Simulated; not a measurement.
# Timings for GeSbH4S: r²SCAN, CCSD(T) and more

GeSbH4S (SMILES [S-][SbH][GeH3]) has 7 atoms, and is taken here with a charge of −1 and with spin multiplicity 1. A run at the CCSD(T)/def2-SVPD level (129 basis functions) took 33 s, on 2 threads of an Arm Neoverse V1.

Neighbour distances: Ge–Sb 2.69 Å, Sb–S 2.38 Å, Sb–H 1.76 Å, Ge–H 1.55 to 1.57 Å. Single points, computed with an electronic-structure code. Settings: core potential. Each one ran with 2 threads of an Arm Neoverse V1.
- PBE0 (def2-TZVPD, 192 functions; also forces): 9.0 s; energy −2717.55131 hartree, HOMO–LUMO gap 4.09 eV
- MP2 (def2-TZVPPD, 229 functions; 18 frozen orbitals): 8.1 s; energy −2715.36550 hartree, correlation energy −0.80669 hartree
- CCSD(T) (def2-SVPD, 129 functions; 18 frozen orbitals): 33 s; energy −2714.72951 hartree, correlation energy −0.57543 hartree

No ratio to PBE0/def2-TZVPD is drawn for MP2/def2-TZVPPD or CCSD(T)/def2-SVPD, since the runs differ in settings.

Another geometry was used too. Neighbour distances: Ge–Sb 2.64 Å, Sb–S 2.28 Å, Sb–H 1.81 Å, Ge–H 1.55 Å. Single point, computed with an electronic-structure code. Settings: def2-SVPD (129 functions); no search from other starts; core potential. r²SCAN-D4 took 3.3 s on 2 threads of an Arm Neoverse V1. Result: energy −2717.59833 hartree.

The CCSD(T)/def2-SVPD run was launched with `dft run input.yaml --threads 2 --pin off --max-ram 4350MiB --events-out events.jsonl --progress --plain --runs-dir runs`.

Times are wall-clock times, each measured once on a host shared with other jobs, which makes it rough. The program was a development build of December 2026, and later builds may differ in speed. Unless noted, its times include a search for a lower state from other starts. Results belong to these settings; their convergence is not shown here.
